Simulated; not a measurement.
# Timings for ZnGa47O71: PBEsol and HSE06

The system is a supercell of composition ZnGa47O71. A run at the HSE06 level (119 atoms, 1×1×1 shifted k mesh) needed 1.8 min, on one NVIDIA GB200 GPU and 8 threads of an Arm Neoverse V2. Every run below took under five minutes.

Cell: 119 atoms, edges of 12.277, 9.142 and 11.621 Å, angles of 90°, 103.7° and 90°, 10.65 Å³ per atom. Single point with forces, populations and analysis of states, run with an electronic-structure code. Settings: plane waves to 420 eV with PAW; a 1×1×1 shifted k mesh; spin-polarised; symmetry off. HSE06 took 1.8 min on one NVIDIA GB200 GPU and 8 threads of an Arm Neoverse V2. Result: gap 1.47 eV, largest force 0.263 eV/Å, net moment 1.00 μB.

Starting cell: 119 atoms, edges of 12.277, 9.142 and 11.621 Å, angles of 90°, 103.7° and 90°, 10.65 Å³ per atom. Its atoms' positions may differ from those above. Relaxation of the atoms, run with an electronic-structure code. Further output: populations. Settings: plane waves to 420 eV with PAW; a 1×1×1 shifted k mesh; spin-polarised; symmetry off. PBEsol took 8.3 s on one NVIDIA GB200 GPU and 8 threads of an Arm Neoverse V2. Result: gap 0.52 eV, net moment 1.00 μB.

The HSE06 run was launched with `dft run in.yaml --threads 8 --pin off --max-ram 118750MiB --runs-dir r --events-out ev --progress --plain --backend cuda --devices 0, --max-vram 170GiB`.

Times are wall-clock times, each measured once on a shared host, where other jobs can slow it. Other jobs may have used the GPU too. The times of the program are those of a development build of December 2026. With spin, its times can include a search for a lower state. Gaps lie between the cell's highest filled and lowest empty level on the k mesh. Results belong to these settings; their convergence is not shown here.
